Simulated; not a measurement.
# Si214: results and run times by method

The system is a supercell of composition Si214 with a charge of −2 per cell. A run at the HSE06 level (214 atoms, 1×1×1 k mesh) finished in 4.6 min, on one NVIDIA GB300 GPU and 8 threads of an Arm Neoverse V2. Every run below took under five minutes.

Cell: 214 atoms, edges of 16.298 Å, angles of 90°, 20.23 Å³ per atom. Single point with forces, populations and analysis of states, computed with an electronic-structure code. Settings: plane waves to 420 eV with PAW; a 1×1×1 k mesh; no spin polarisation. HSE06 took 4.6 min on one NVIDIA GB300 GPU and 8 threads of an Arm Neoverse V2. Result: gap 0.64 eV, largest force 0.188 eV/Å.

Starting cell: 214 atoms, edges of 16.298 Å, angles of 90°, 20.23 Å³ per atom. Its atoms' positions may differ from those above. Relaxation of the atoms, computed with an electronic-structure code. Further output: populations. Settings: plane waves to 420 eV with PAW; a 1×1×1 k mesh; no spin polarisation. PBEsol took 18 s on one NVIDIA GB300 GPU and 8 threads of an Arm Neoverse V2. Result: gap 0.37 eV.

Each time is the wall time of a single run on a shared host, where other jobs can slow it. Other jobs may have used the GPU too. The times of the program are those of a development build of December 2026. Gaps lie between the cell's highest filled and lowest empty level on the k mesh. The results hold for the settings shown, and need not be converged.
